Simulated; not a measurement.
Timings for GePH: PBE, CCSDTQ and more

GePH has 3 atoms, and is taken here with a charge of +1 and with spin multiplicity 4, which need not be its ground state. A run at the CCSDTQ/cc-pVDZ level (50 basis functions) finished in 43 s, on one NVIDIA H100 GPU and 2 threads of an AMD EPYC 7R13 (Zen 3).

Neighbour distances: Ge–P 2.35 Å, P–H 1.43 Å. Single points, computed with an electronic-structure code. Settings: unrestricted.

Method    Basis                   Energy (hartree)  Correlation energy (hartree)  Wall time  Hardware                                            Notes
PBE       cc-pVDZ (50 functions)  −2418.05013       –                             2.1 s      1 thread, AMD EPYC 7R13 (Zen 3)
r²SCAN    cc-pVDZ (50 functions)  −2418.47936       –                             5.5 s      1 thread, AMD EPYC 7R13 (Zen 3)
HF        cc-pVDZ (50 functions)  −2416.32109       –                             1.9 s      1 thread, AMD EPYC 7R13 (Zen 3)
B3LYP     cc-pVDZ (50 functions)  −2418.58708       –                             1.8 s      1 thread, AMD EPYC 7R13 (Zen 3)
PBE0      cc-pVDZ (50 functions)  −2418.13114       –                             1.9 s      1 thread, AMD EPYC 7R13 (Zen 3)
ωB97M-V   cc-pVDZ (50 functions)  −2418.38470       –                             8.0 s      1 thread, AMD EPYC 7R13 (Zen 3)
B2PLYP    cc-pVDZ (50 functions)  −2417.97665       –                             2.0 s      1 thread, AMD EPYC 7R13 (Zen 3)                     19 frozen orbitals
RPA@PBE   cc-pVDZ (50 functions)  −2416.57356       −0.27969                      3.2 s      1 thread, AMD EPYC 7R13 (Zen 3)                     19 frozen orbitals
CCSD(T)   cc-pVDZ (50 functions)  −2416.49159       −0.17050                      4.5 s      1 thread, AMD EPYC 7R13 (Zen 3)                     19 frozen orbitals
CCSD(T)   cc-pVTZ (91 functions)  −2416.61301       −0.20722                      32 s       1 thread, AMD EPYC 7R13 (Zen 3)                     19 frozen orbitals; also forces
CCSDT(Q)  cc-pVDZ (50 functions)  −2416.49325       −0.17216                      14 s       1 thread, AMD EPYC 7R13 (Zen 3)                     19 frozen orbitals
CCSDTQ    cc-pVDZ (50 functions)  −2416.49328       −0.17218                      43 s       1 × NVIDIA H100 + 2 threads, AMD EPYC 7R13 (Zen 3)  19 frozen orbitals

No ratio to PBE/cc-pVDZ is drawn for the higher levels, because of different hardware or settings or searches for a lower state. CCSDTQ/cc-pVDZ lies 1.69 millihartree below CCSD(T)/cc-pVDZ.

The CCSDTQ/cc-pVDZ run was launched with:
    dft run in.yaml --threads 2 --pin off --events-out ev --progress --plain --max-ram 24576MiB --backend cuda --devices 0, --max-vram 18GiB

Times are wall-clock times, each measured once on a host shared with other jobs, which makes it rough. Other jobs may have used the GPU too. The times of the program are those of a development build of December 2026. Unless noted, its times include a search for a lower state from other starts. The results hold for the settings shown, and need not be converged.
